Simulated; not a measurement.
# The cost of calculations on CH4Ge2Si

CH4Ge2Si has 8 atoms, and is taken here as neutral and with spin multiplicity 3, which need not be its ground state. A run at the PBE0/def2-TZVPD level (224 basis functions) finished in 61 s, on 2 threads of an Intel Xeon Platinum 8259CL (Cascade Lake). Every run below took under five minutes.

Neighbour distances include: Ge–Ge 2.93 Å, Ge–Si 2.29 Å, Si–C 1.88 Å, Ge–H 1.75 Å. Single point, computed with an electronic-structure code. Settings: def2-TZVPD (224 functions); unrestricted. PBE0 took 61 s on 2 threads of an Intel Xeon Platinum 8259CL (Cascade Lake). Result: energy −4483.25830 hartree.

Another geometry was used too. Neighbour distances include: Ge–Ge 2.78 Å, Ge–Si 2.30 Å, Si–C 1.92 Å, Ge–H 1.87 Å. Single point, computed with an electronic-structure code. Settings: def2-SVP (116 functions); unrestricted; no search from other starts. r²SCAN-D4 took 6.3 s on 2 threads of an Intel Xeon Platinum 8259CL (Cascade Lake). Result: energy −4483.21892 hartree.

The PBE0/def2-TZVPD run was launched with `dft run input.yaml --threads 2 --pin off --max-ram 4350MiB --events-out events.jsonl --progress --plain --runs-dir runs`.

Times are wall-clock times, each measured once on a shared host, where other jobs can slow it. The times of the program are those of a development build of December 2026. Unless noted, its times include a search for a lower state from other starts. The results hold for the settings shown, and need not be converged.
